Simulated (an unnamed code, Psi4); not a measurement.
# What PBE and CCSD(T) cost for C3H3NO

C3H3NO (SMILES c1cnoc1) has 8 atoms, and is taken here as neutral and with spin multiplicity 3, which need not be its ground state. A run at the CCSD(T)/def2-SVP level (85 basis functions) took 56 s in the unnamed code, on 1 thread of an Intel Xeon 6975P-C (Granite Rapids).

Neighbour distances include: N–O 1.37 Å, C–O 1.33 Å, C–N 1.30 Å, C–C 1.35 to 1.42 Å. Single points, run with the unnamed code. Settings: def2-SVP (85 functions); unrestricted. Hardware for each run: 1 thread of an Intel Xeon 6975P-C (Granite Rapids).

| Method | Energy (hartree) | Correlation energy (hartree) | Wall time | Notes |
| --- | --- | --- | --- | --- |
| PBE | −245.40305 | – | 7.2 s |  |
| SVWN5 | −243.65614 | – | 3.9 s |  |
| r²SCAN | −245.55362 | – | 16 s |  |
| HF | −244.27383 | – | 3.9 s |  |
| B3LYP | −245.68434 | – | 9.9 s |  |
| HSE06 | −245.39931 | – | 13 s |  |
| ωB97M-V | −245.59211 | – | 76 s |  |
| B2PLYP | −245.43357 | – | 10 s | 5 frozen orbitals |
| MP2 | −244.93118 | −0.65736 | 3.6 s | 5 frozen orbitals |
| RPA@PBE | −245.30374 | −1.08530 | 13 s | 5 frozen orbitals |
| CCSD(T) | −245.01115 | −0.73732 | 56 s | 5 frozen orbitals |

No ratio to PBE is drawn for the higher levels, because of different settings or searches for a lower state. ⟨S²⟩ of the unrestricted determinant reaches 2.22, against 2.00 for a pure spin state. MP2 gives 89 % of the correlation energy of CCSD(T).

The geometry is the same as above. Single points, run with Psi4 1.11. Settings: def2-SVP (85 functions); unrestricted.

| Method | Energy (hartree) | Correlation energy (hartree) | Dipole (D) | Notes |
| --- | --- | --- | --- | --- |
| PBE | −245.40305 | – | 3.00 | also forces |
| r²SCAN | −245.55363 | – | 3.19 |  |
| HF | −244.26658 | – | 3.40 | also forces |
| PBE0 | −245.41148 | – | 3.21 | also forces |
| DSD-PBEP86 | −245.17556 | – | – | 5 frozen orbitals; density fitting for correlation |
| MP2 | −244.94436 | −0.67778 | – | 5 frozen orbitals |
| MP3 | −244.97359 | −0.70701 | – | 5 frozen orbitals |
| CCSD | −244.98523 | −0.71865 | – | 5 frozen orbitals |

MP2 gives 94 % of the correlation energy of CCSD.

The CCSD(T) run was launched with `dft run job.yaml --threads 1 --pin off --max-ram 3480MiB --events-out events.jsonl --progress --plain --runs-dir runs`.

Times are wall-clock times, each measured once on a host shared with other jobs, which makes it rough. The times of the unnamed code are those of a development build of December 2026. Unless noted, its times include a search for a lower state from other starts. The results hold for the settings shown, and need not be converged.
